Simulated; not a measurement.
# The cost of calculations on Ge3O2

Ge3O2 has 5 atoms, and is taken here as neutral and with spin multiplicity 1. A run at the CCSD(T)/def2-SVP level (124 basis functions) needed 22 s, on 4 threads of an Arm Neoverse V2, building on an earlier run.

Neighbour distances: Ge–Ge 2.78 Å, Ge–O 1.81 to 1.82 Å. Single points, run with an electronic-structure code. Settings: no search from other starts. Hardware for each run: 4 threads of an Arm Neoverse V2.

| Method | Basis | Energy (hartree) | Correlation energy (hartree) | HOMO–LUMO gap (eV) | Dipole (D) | Wall time | Notes |
| --- | --- | --- | --- | --- | --- | --- | --- |
| PBE-D4 | def2-TZVP (206 functions) | −6380.52637 | – | 0.01 | 0.37 | 2.8 s | started from an earlier run; also forces |
| r²SCAN-D4 | def2-TZVP (206 functions) | −6381.49630 | – | 0.22 | – | 4.8 s | started from an earlier run |
| HF | STO-3G (64 functions) | −6302.92671 | – | 7.41 | – | 0.35 s |  |
| CAM-B3LYP-D4 | def2-TZVP (206 functions) | −6381.92268 | – | 3.74 | – | 6.0 s | started from an earlier run |
| PBE0-D4 | def2-TZVP (206 functions) | −6380.65731 | – | 1.64 | – | 7.5 s | started from an earlier run |
| ωB97X-V | def2-TZVP (206 functions) | −6380.96232 | – | 5.62 | – | 11 s | started from an earlier run |
| MP2 | def2-TZVP (206 functions) | −6377.10003 | −1.14113 | – | – | 6.5 s | 29 frozen orbitals; started from an earlier run |
| CCSD(T) | def2-SVP (124 functions) | −6375.98314 | −1.01390 | – | – | 22 s | 29 frozen orbitals; started from an earlier run |

No ratio to PBE-D4/def2-TZVP is drawn for the higher levels, since the runs differ in settings.

The CCSD(T)/def2-SVP run was launched with `dft run in.yaml --threads 4 --pin off --events-out ev --progress --plain --max-ram 4787MiB`.

Times are wall-clock times, each measured once on a shared host, where other jobs can slow it. The times of the program are those of a development build of December 2026. Results belong to these settings; their convergence is not shown here.
